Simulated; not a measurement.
The cost of calculations on SeS4

SeS4 has 5 atoms, and is taken here with a charge of +1 and with spin multiplicity 2. A run at the MP2/def2-TZVP level (196 basis functions) took 7.0 s, on 4 threads of an Arm Neoverse V1, building on an earlier run. Every run below took under a minute.

Neighbour distances: Se–S 2.03 Å, S–S 2.03 to 2.59 Å. Single points, computed with an electronic-structure code. Settings: unrestricted; no search from other starts. Hardware for each run: 4 threads of an Arm Neoverse V1.

Method     Basis                      Energy (hartree)  Correlation energy (hartree)  Wall time  Notes
PBE-D4     def2-TZVP (196 functions)  −3993.06667       –                             4.7 s      started from an earlier run; also forces
r²SCAN-D4  def2-TZVP (196 functions)  −3993.95172       –                             13 s       started from an earlier run
HF         STO-3G (54 functions)      −3946.01218       –                             0.70 s
BHLYP-D4   def2-TZVP (196 functions)  −3994.01249       –                             12 s       started from an earlier run
PBE0-D4    def2-TZVP (196 functions)  −3993.22053       –                             14 s       started from an earlier run
ωB97M-V    def2-TZVP (196 functions)  −3993.81468       –                             58 s       started from an earlier run
PBE-QIDH   def2-TZVP (196 functions)  −3992.51313       –                             14 s       29 frozen orbitals; started from an earlier run
MP2        def2-TZVP (196 functions)  −3990.56231       −0.88929                      7.0 s      29 frozen orbitals; started from an earlier run

No ratio to PBE-D4/def2-TZVP is drawn for the higher levels, since the runs differ in settings. ⟨S²⟩ of the unrestricted determinant reaches 2.35, against 0.75 for a pure spin state.

The MP2/def2-TZVP run was launched with:
    dft run in.yaml --threads 4 --pin off --events-out ev --progress --plain --max-ram 4787MiB

Each time is the wall time of a single run on a host shared with other jobs, which makes it rough. The program was a development build of December 2026, and later builds may differ in speed. The results hold for the settings shown, and need not be converged.
